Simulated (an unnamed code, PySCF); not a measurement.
# Timings for C3H6O2: PBE, CCSD(T) and more

C3H6O2 (SMILES COC1CO1) has 11 atoms, and is taken here as neutral and with spin multiplicity 1. A run at the CCSD(T)/def2-TZVPP level (239 basis functions) took 3.4 min in the unnamed code, on 4 threads of an Arm Neoverse N1.

Neighbour distances: C–O 1.36 to 1.43 Å, C–C 1.45 Å, C–H 1.09 to 1.10 Å. Single points, computed with the unnamed code. Each one ran with 4 threads of an Arm Neoverse N1.

| Method | Basis | Energy (hartree) | Correlation energy (hartree) | HOMO–LUMO gap (eV) | Dipole (D) | Wall time | Notes |
| --- | --- | --- | --- | --- | --- | --- | --- |
| PBE-D4 | def2-TZVPP (239 functions) | −268.11999 | – | 7.16 | 1.20 | 3.3 s | also forces |
| r²SCAN-D4 | def2-TZVPP (239 functions) | −268.28331 | – | 8.30 | 1.26 | 6.0 s | also forces |
| PBE0-D4 | def2-TZVPP (239 functions) | −268.13096 | – | 9.63 | – | 3.4 s |  |
| ωB97M-V | def2-TZVPP (239 functions) | −268.32437 | – | 13.50 | 1.33 | 14 s | also forces |
| ωB97X-V | def2-TZVPP (239 functions) | −268.34534 | – | 13.99 | – | 9.5 s |  |
| B2PLYP | def2-TZVPP (239 functions) | −268.21983 | – | – | – | 7.0 s | 5 frozen orbitals |
| MP2 | def2-QZVPP (465 functions) | −267.92581 | −1.04417 | – | – | 30 s | 5 frozen orbitals |
| CCSD(T) | def2-TZVPP (239 functions) | −267.91173 | −1.04263 | – | – | 3.4 min | 5 frozen orbitals |

At the same numerical settings on the same kind of machine, r²SCAN-D4/def2-TZVPP took about 1.8 times as long as PBE-D4/def2-TZVPP, and ωB97M-V/def2-TZVPP about 4.1 times. No ratio to PBE-D4/def2-TZVPP is drawn for the other higher levels, since the runs differ in settings.

Another geometry was used too. Neighbour distances: C–O 1.37 to 1.42 Å, C–C 1.46 Å, C–H 1.08 to 1.10 Å. NMR calculations, computed with PySCF 2.14.0 (with in-house routines). Settings: density fitting. Each one ran with 1 thread of an Arm Neoverse V2.

| Method | Basis | Mean C shielding (ppm) | Mean H shielding (ppm) | HOMO–LUMO gap (eV) | Notes |
| --- | --- | --- | --- | --- | --- |
| OPBE | aug-pcSseg-1 (184 functions) | 127.3 | 28.19 | 5.87 |  |
| PBE0 | pcSseg-1 (115 functions) | 126.8 | 28.39 | 9.75 | also field gradients |

The CCSD(T)/def2-TZVPP run was launched with `dft run in.yaml --threads 4 --pin off --events-out ev --progress --plain --max-ram 10444MiB`.

Times are wall-clock times, each measured once on a shared host, where other jobs can slow it. The unnamed code was a development build of December 2026, and later builds may differ in speed. Unless noted, its times include a search for a lower state from other starts. The results hold for the settings shown, and need not be converged.
